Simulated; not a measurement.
# How long does r²SCAN take for PH3O4?

The system is a periodic cell of composition PH3O4. A run at the r²SCAN level (64 atoms, 5×3×2 k mesh) took 2.3 min, on 4 threads of an Arm Neoverse V1. Every run below took under ten minutes.

Starting cell: 64 atoms, space group P2_12_12_1, edges of 4.587, 8.423 and 14.265 Å, angles of 90°, 8.61 Å³ per atom. Relaxation of the atoms, computed with an electronic-structure code. Further output: populations and field gradients. Settings: plane waves to 420 eV with PAW; a 5×3×2 k mesh; no spin polarisation. PBE took 6.2 min on 4 threads of an Arm Neoverse V1. Result: gap 6.22 eV.

Cell: 64 atoms, space group P2_12_12_1, edges of 4.587, 8.423 and 14.265 Å, angles of 90°, 8.61 Å³ per atom. Single point with forces, stress, populations and field gradients, computed with an electronic-structure code. Settings: plane waves to 500 eV with PAW; a 5×3×2 k mesh; no spin polarisation. r²SCAN took 2.3 min on 4 threads of an Arm Neoverse V1. Result: gap 6.86 eV, pressure −0.7 GPa, largest force 0.663 eV/Å.

The forces show that the atoms are well away from equilibrium.

The r²SCAN run was launched with `dft run input.yaml --threads 4 --pin off --max-ram 8192MiB --backend cpu --events-out ev --progress --plain --runs-dir out`.

Each time is the wall time of a single run on a host shared with other jobs, which makes it rough. The times of the program are those of a development build of December 2026. Gaps are read on the k mesh, which can miss the band edges. The results hold for the settings shown, and need not be converged.
